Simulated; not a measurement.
# The cost of calculations on C4H7ClGe

C4H7ClGe (SMILES C=CC=[C](Cl)[GeH3]) has 13 atoms, and is taken here as neutral and with spin multiplicity 1. A run at the CCSD(T)/def2-SVP level (141 basis functions) needed 16 s, on 2 threads of an Intel Xeon 6975P-C (Granite Rapids). Every run below took under a minute.

Neighbour distances include: Ge–C 1.96 Å, C–Cl 1.76 Å, C–C 1.34 to 1.45 Å, Ge–H 1.54 Å. Single points, run with an electronic-structure code. Each one ran with 2 threads of an Intel Xeon 6975P-C (Granite Rapids).

| Method | Basis | Energy (hartree) | Correlation energy (hartree) | Wall time | Notes |
| --- | --- | --- | --- | --- | --- |
| MP2 | def2-TZVPP (312 functions) | −2691.52752 | −1.09468 | 9.9 s | 18 frozen orbitals |
| CCSD(T) | def2-SVP (141 functions) | −2690.82779 | −0.98820 | 16 s | 18 frozen orbitals |

No ratio is drawn from the two times, since the runs differ in settings.

Another geometry was used too. Neighbour distances include: Ge–C 1.95 Å, C–Cl 1.73 Å, C–C 1.33 to 1.44 Å, Ge–H 1.49 Å. Single point, computed with an electronic-structure code. Settings: def2-SVP (141 functions); no search from other starts. r²SCAN-D4 took 1.6 s on 2 threads of an Intel Xeon 6975P-C (Granite Rapids). Result: energy −2693.13561 hartree, HOMO–LUMO gap 3.86 eV.

The CCSD(T)/def2-SVP run was launched with `dft run input.yaml --threads 2 --pin off --max-ram 5220MiB --events-out events.jsonl --progress --plain --runs-dir runs`.

Each time is the wall time of a single run on a shared host, where other jobs can slow it. The times of the program are those of a development build of December 2026. Unless noted, its times include a search for a lower state from other starts. Results belong to these settings; their convergence is not shown here.
